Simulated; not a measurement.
GeSi2HClF at 2 levels of theory: results, times and hardware

GeSi2HClF (SMILES [F][Ge]([Cl])=[Si]=[SiH]) has 6 atoms, and is taken here as neutral and with spin multiplicity 2. A run at the r²SCAN-D4/def2-SVP level (105 basis functions) needed 2.8 s, on 2 threads of an Intel Xeon 6975P-C (Granite Rapids). Every run below took under ten seconds.

Neighbour distances include: Ge–Cl 2.31 Å, Ge–Si 2.79 Å, Ge–F 1.89 Å, Si–Si 2.18 Å. Single points, run with an electronic-structure code. Settings: unrestricted. Each run used 2 threads of an Intel Xeon 6975P-C (Granite Rapids).

Method     Basis                     Energy (hartree)  Wall time  Notes
r²SCAN-D4  def2-SVP (105 functions)  −3215.80917       2.8 s      no search from other starts
HF         STO-3G (51 functions)     −3176.02007       2.5 s

No cost ratio is given, since the runs differ in settings. ⟨S²⟩ of the unrestricted determinant reaches 1.50, against 0.75 for a pure spin state.

The r²SCAN-D4/def2-SVP run was launched with:
    dft run input.yaml --threads 2 --pin off --max-ram 4350MiB --events-out events.jsonl --progress --plain --runs-dir runs

Times are wall-clock times, each measured once on a shared host, where other jobs can slow it. The program was a development build of December 2026, and later builds may differ in speed. Unless noted, its times include a search for a lower state from other starts. The results hold for the settings shown, and need not be converged.
